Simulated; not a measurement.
# What PBE and r²SCAN cost for DyS

The system is a crystal of composition DyS. A run at the r²SCAN+U level (2 atoms, 8×8×8 k mesh) finished in 44 s, on 2 threads of an Arm Neoverse N1.

Cell: 2 atoms, space group R-3m, edges of 4.790 Å, angles of 34.3°, 15.55 Å³ per atom. Single points with forces and stress, computed with an electronic-structure code. Settings: spin-polarised.
- PBE (plane waves to 420 eV with PAW; 11×11×11 mesh; also fields on a grid): 2.8 min on 2 threads of an Intel Xeon at 2.7 GHz; no gap, pressure 34.5 GPa, net moment 4.67 μB
- r²SCAN+U (plane waves to 500 eV with PAW; 8×8×8 mesh; U = 3 eV on Dy; also populations): 44 s on 2 threads of an Arm Neoverse N1; no gap, pressure 38.0 GPa, net moment 4.59 μB

No cost ratio is given, since the runs differ in hardware and settings.

The r²SCAN+U run was launched with `dft run input.yaml --threads 2 --pin off --max-ram 3072MiB --backend cpu --events-out ev --progress --plain --runs-dir out`.

Times are wall-clock times, each measured once on a shared host, where other jobs can slow it. The program was a development build of December 2026, and later builds may differ in speed. With spin, its times can include a search for a lower state. Some runs may not have reached the lowest state. Results belong to these settings; their convergence is not shown here.
